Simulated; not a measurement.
# The cost of calculations on EuHg

The system is a crystal of composition EuHg. A relaxation of cell and atoms at the r²SCAN level (2 atoms, 14×14×14 k mesh) finished in 2.7 min, on 1 thread of an Arm Neoverse V2. Every run below took under five minutes.

Starting cell: 2 atoms, space group Pm-3m, edges of 3.871 Å, angles of 90°, 29.00 Å³ per atom. Relaxations of cell and atoms, run with an electronic-structure code. Further output: populations. Settings: a 14×14×14 k mesh; spin-polarised.
- PBE (plane waves to 420 eV with PAW): 83 s on 1 thread of an Arm Neoverse V1; relaxed volume 29.51 Å³/atom, no gap, net moment 7.02 μB
- r²SCAN (plane waves to 500 eV with PAW): 2.7 min on 1 thread of an Arm Neoverse V2; relaxed volume 28.87 Å³/atom, no gap, net moment 7.10 μB

No ratio is drawn from the two times, since the runs differ in hardware and settings.

The r²SCAN run was launched with `dft run input.yaml --threads 1 --pin off --max-ram 2560MiB --backend cpu --events-out ev --progress --plain --runs-dir out`.

Each time is the wall time of a single run on a shared host, where other jobs can slow it. The times of the program are those of a development build of December 2026. With spin, its times can include a search for a lower state. Some runs may not have reached the lowest state. The results hold for the settings shown, and need not be converged.
